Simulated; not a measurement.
# The cost of calculations on C5H5FN2S

C5H5FN2S (SMILES CC=Cc1nsnc1F) has 14 atoms, and is taken here as neutral and with spin multiplicity 1. A run at the r²SCAN-D4/def2-SVP level (155 basis functions) finished in 2.7 s, on 4 threads of an Arm Neoverse V1. Every run below took under ten seconds.

Neighbour distances include: N–S 1.62 Å, C–F 1.33 Å, C–N 1.31 to 1.32 Å, C–C 1.33 to 1.49 Å. Single points, computed with an electronic-structure code. Each one ran with 4 threads of an Arm Neoverse V1.
- r²SCAN-D4 (def2-SVP, 155 functions; no search from other starts): 2.7 s; energy −800.37310 hartree
- HF (STO-3G, 54 functions): 0.28 s; energy −788.56421 hartree

No ratio is drawn from the two times, since the runs differ in settings.

The r²SCAN-D4/def2-SVP run was launched with `dft run input.yaml --threads 4 --pin off --max-ram 7830MiB --events-out events.jsonl --progress --plain --runs-dir runs`.

Times are wall-clock times, each measured once on a shared host, where other jobs can slow it. The program was a development build of December 2026, and later builds may differ in speed. Unless noted, its times include a search for a lower state from other starts. Results belong to these settings; their convergence is not shown here.
